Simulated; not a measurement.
# Timings for Si3NH6F: HF and r²SCAN

Si3NH6F (SMILES F[SiH2][SiH2]N=[SiH2]) has 11 atoms, and is taken here as neutral and with spin multiplicity 1. A run at the r²SCAN-D4/def2-SVP level (112 basis functions) needed 1.7 s, on 2 threads of an Intel Xeon Gold 6455B (Sapphire Rapids).

Neighbour distances: Si–Si 2.30 Å, Si–F 1.62 Å, Si–N 1.61 to 1.72 Å, Si–H 1.46 to 1.48 Å. Single points, computed with an electronic-structure code. Hardware for each run: 2 threads of an Intel Xeon Gold 6455B (Sapphire Rapids).

| Method | Basis | Energy (hartree) | HOMO–LUMO gap (eV) | Wall time | Notes |
| --- | --- | --- | --- | --- | --- |
| r²SCAN-D4 | def2-SVP (112 functions) | −1026.15702 | 3.46 | 1.7 s | no search from other starts |
| HF | STO-3G (43 functions) | −1012.02908 | – | 0.20 s |  |

No ratio is drawn from the two times, since the runs differ in settings.

The r²SCAN-D4/def2-SVP run was launched with `dft run input.yaml --threads 2 --pin off --max-ram 4350MiB --events-out events.jsonl --progress --plain --runs-dir runs`.

Each time is the wall time of a single run on a shared host, where other jobs can slow it. The times of the program are those of a development build of December 2026. Unless noted, its times include a search for a lower state from other starts. Results belong to these settings; their convergence is not shown here.
